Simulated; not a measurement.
# The cost of calculations on CHGe

CHGe (SMILES [CH]#[Ge-]) has 3 atoms, and is taken here with a charge of −1 and with spin multiplicity 1. A run at the CCSD(T)/def2-TZVPPD level (108 basis functions) needed 13 s, on 1 thread of an Intel Xeon at 2.5 GHz (Skylake/Cascade Lake).

Neighbour distances: Ge–C 1.71 Å, C–H 1.08 Å. Single points, computed with an electronic-structure code. Each one ran with 1 thread of an Intel Xeon at 2.5 GHz (Skylake/Cascade Lake).
- PBE0 (def2-TZVPD, 100 functions; also forces): 4.2 s; energy −2115.35109 hartree, HOMO–LUMO gap 4.96 eV
- CCSD(T) (def2-TZVPPD, 108 functions; 10 frozen orbitals): 13 s; energy −2114.18750 hartree, correlation energy −0.44918 hartree

No ratio is drawn from the two times, since the runs differ in settings.

Another geometry was used too. Neighbour distances: Ge–C 1.71 Å, C–H 1.11 Å. Single point, computed with an electronic-structure code. Settings: def2-SVPD (66 functions); no search from other starts. r²SCAN-D4 took 2.4 s on 1 thread of an Intel Xeon at 2.5 GHz (Skylake/Cascade Lake). Result: energy −2115.33185 hartree.

The CCSD(T)/def2-TZVPPD run was launched with `dft run input.yaml --threads 1 --pin off --max-ram 2610MiB --events-out events.jsonl --progress --plain --runs-dir runs`.

Each time is the wall time of a single run on a shared host, where other jobs can slow it. The times of the program are those of a development build of December 2026. Unless noted, its times include a search for a lower state from other starts. The results hold for the settings shown, and need not be converged.
